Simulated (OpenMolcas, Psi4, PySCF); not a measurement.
What MP2 cost for C3H3

C3H3 (SMILES [C]1=CC1) has 6 atoms, and is taken here as neutral and with spin multiplicity 2. A run at the MP2/aug-pcseg-2 level (207 basis functions) needed 3.9 s in Psi4, on 1 thread of an Intel Xeon Platinum 8581C (Emerald Rapids).

Neighbour distances: C–C 1.28 to 1.58 Å, C–H 1.06 to 1.08 Å. Single points, computed with Psi4 1.11.

Method      Basis                          Energy (hartree)  Correlation energy (hartree)  Dipole (D)  Wall time  Hardware                                              Notes
SVWN5       def2-SVPD (84 functions)       −114.76579        –                             1.63        14 s       1 thread, AMD EPYC 9R45 (Zen 5)                       unrestricted; also forces
HF          def2-TZVP (111 functions)      −115.21859        –                             1.34        12 s       1 thread, Intel Xeon 6975P-C (Granite Rapids)         unrestricted; also forces
B3LYP       6-31G* (51 functions)          −115.93641        –                             1.51        11 s       1 thread, AMD EPYC 9R45 (Zen 5)                       unrestricted; Cartesian functions; also forces
PBE0        def2-SVP (57 functions)        −115.70859        –                             1.52        12 s       1 thread, AMD EPYC 9R45 (Zen 5)                       unrestricted; also forces
DSD-PBEP86  aug-cc-pVDZ-DK (96 functions)  −115.73497        –                             –           8.7 s      1 thread, AMD EPYC 9R45 (Zen 5)                       3 frozen orbitals; unrestricted; DKH2; density fitting for correlation
MP2         aug-pcseg-2 (207 functions)    −115.67510        −0.46260                      –           3.9 s      1 thread, Intel Xeon Platinum 8581C (Emerald Rapids)  no frozen orbitals; unrestricted; density fitting; density fitting for correlation
CISD        cc-pVDZ-DK (57 functions)      −115.58740        −0.36646                      –           5.7 min    1 thread, Intel Xeon 6975P-C (Granite Rapids)         3 frozen orbitals; restricted open-shell; sfX2C

No ratio to SVWN5/def2-SVPD is drawn for the higher levels, since the runs differ in hardware or settings. ⟨S²⟩ of the unrestricted determinant reaches 0.92, against 0.75 for a pure spin state.

The geometry is the same as above. Single points, computed with OpenMolcas 26.06. Each one ran with 1 thread of an AMD EPYC 7571.

Method   Basis                     Energy (hartree)  Dipole (D)  Notes
SVWN5    def2-SVPD (84 functions)  −114.76579        1.63        unrestricted; also forces
HF       def2-SVP (57 functions)   −115.09032        1.23        unrestricted; also forces
PBE0     def2-SVP (57 functions)   −115.70859        1.52        unrestricted; also forces
CCSD(T)  6-31+G* (60 functions)    −115.58261        –           3 frozen orbitals; restricted open-shell

⟨S²⟩ of the unrestricted determinant reaches 0.94, against 0.75 for a pure spin state.

Another geometry was used too. Neighbour distances: C–C 1.28 to 1.58 Å, C–H 1.08 to 1.10 Å. Single points, computed with PySCF 2.14.0 (with in-house routines). Settings: def2-TZVP (111 functions); unrestricted; density fitting. Hardware for each run: 1 thread of an Arm Neoverse N1.

Method         Energy (hartree)  Dipole (D)
PBE-D3(BJ)     −115.82833        1.63
r²SCAN-D3(BJ)  −115.90878        1.62
HF             −115.21752        1.36
B3LYP-D3(BJ)   −115.98791        1.65

⟨S²⟩ of the unrestricted determinant reaches 0.92, against 0.75 for a pure spin state.

The MP2/aug-pcseg-2 run was launched with:
    python job.py

Times are wall-clock times, each measured once on a shared host, where other jobs can slow it. Results belong to these settings; their convergence is not shown here.
